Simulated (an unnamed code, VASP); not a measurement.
# Timings for In2Ga2N4: PBEsol and HSE06

The system is an interface cell of composition In2Ga2N4. A run at the HSE06 level (8 atoms, 4×4×1 k mesh) finished in 20 min in VASP, with 1 MPI rank on an AMD EPYC (Zen 5).

Cell: 8 atoms, edges of 3.537, 3.537 and 10.605 Å, angles of 90°, 90° and 120°. Single points with forces and stress, computed with VASP 6.6.1. Settings: plane waves to 520 eV with PAW (Ga_d, In_d, N); no spin polarisation.

| Method | k mesh | Gap (eV) | Largest force (eV/Å) | Wall time | Hardware | Notes |
| --- | --- | --- | --- | --- | --- | --- |
| PBEsol | 6×6×2 | 0.16 | 0.017 | 70 s | 1 MPI rank, Intel Xeon | also fields on a grid |
| HSE06 | 4×4×1 | 1.23 | 0.131 | 20 min | 1 MPI rank, AMD EPYC (Zen 5) |  |

No cost ratio is given, since the runs differ in hardware and settings. The time of HSE06 includes a first step with PBE, which took 23 s.

The cell is the same as above. Single point with forces, populations and analysis of states, run with the unnamed code. Settings: plane waves to 420 eV with PAW; a 4×4×1 k mesh; no spin polarisation. HSE06 result: gap 1.23 eV, largest force 0.113 eV/Å.

Each step of the HSE06 (VASP) run was launched with `mpirun -np 1 vasp_std > vasp.out`.

Times are wall-clock times, each measured once on a shared host, where other jobs can slow it. Gaps lie between the cell's highest filled and lowest empty level on the k mesh. The results hold for the settings shown, and need not be converged.
